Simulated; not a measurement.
# CHMg2Te: results and run times by method

CHMg2Te (SMILES [MgH][Mg-]1[C]=[Te+]1) has 5 atoms, and is taken here as neutral and with spin multiplicity 2. A run at the r²SCAN-D4/def2-SVP level (81 basis functions) took 3.9 s, on 1 thread of an Intel Xeon 6975P-C (Granite Rapids). Every run below took under ten seconds.

Neighbour distances include: Mg–Te 2.94 Å, C–Te 1.98 Å, Mg–Mg 2.60 Å, Mg–C 2.13 Å. Single points, computed with an electronic-structure code. Settings: unrestricted. Each run used 1 thread of an Intel Xeon 6975P-C (Granite Rapids).
- r²SCAN-D4 (def2-SVP, 81 functions; no search from other starts; core potential): 3.9 s; energy −706.61324 hartree
- HF (STO-3G, 51 functions): 3.3 s; energy −6979.16381 hartree

No cost ratio is given, since the runs differ in settings. ⟨S²⟩ of the unrestricted determinant reaches 1.16, against 0.75 for a pure spin state.

The r²SCAN-D4/def2-SVP run was launched with `dft run input.yaml --threads 1 --pin off --max-ram 2610MiB --events-out events.jsonl --progress --plain --runs-dir runs`.

Each time is the wall time of a single run on a host shared with other jobs, which makes it rough. The program was a development build of December 2026, and later builds may differ in speed. Unless noted, its times include a search for a lower state from other starts. Results belong to these settings; their convergence is not shown here.
